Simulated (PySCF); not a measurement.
# C3H5O3 at 3 levels of theory: results, times and hardware

C3H5O3 (SMILES CCOC(=O)[O-]) has 11 atoms, and is taken here with a charge of −1 and with spin multiplicity 1. An NMR calculation at the PBE0/pcSseg-1 level (127 basis functions) took 7.4 s in PySCF, on 1 thread of an Arm Neoverse V2. Every run below took under ten seconds.

Neighbour distances: C–O 1.22 to 1.48 Å, C–C 1.53 Å, C–H 1.09 to 1.10 Å. NMR calculations, run with PySCF 2.14.0 (with in-house routines). Settings: density fitting. Each run used 1 thread of an Arm Neoverse V2.
- BLYP (6-31G-J, 92 functions): 9.0 s; mean C shielding 107.5 ppm, mean H shielding 31.00 ppm, HOMO–LUMO gap 5.35 eV
- KT3 (MINI, 35 functions; also field gradients): 2.1 s; mean C shielding 168.5 ppm, mean H shielding 29.08 ppm, HOMO–LUMO gap 6.24 eV
- PBE0 (pcSseg-1, 127 functions; also field gradients): 7.4 s; mean C shielding 108.2 ppm, mean H shielding 29.67 ppm, HOMO–LUMO gap 6.89 eV

No ratio to BLYP/6-31G-J is drawn for PBE0/pcSseg-1, since the runs differ in settings.

Times are wall-clock times, each measured once on a host shared with other jobs, which makes it rough. Results belong to these settings; their convergence is not shown here.
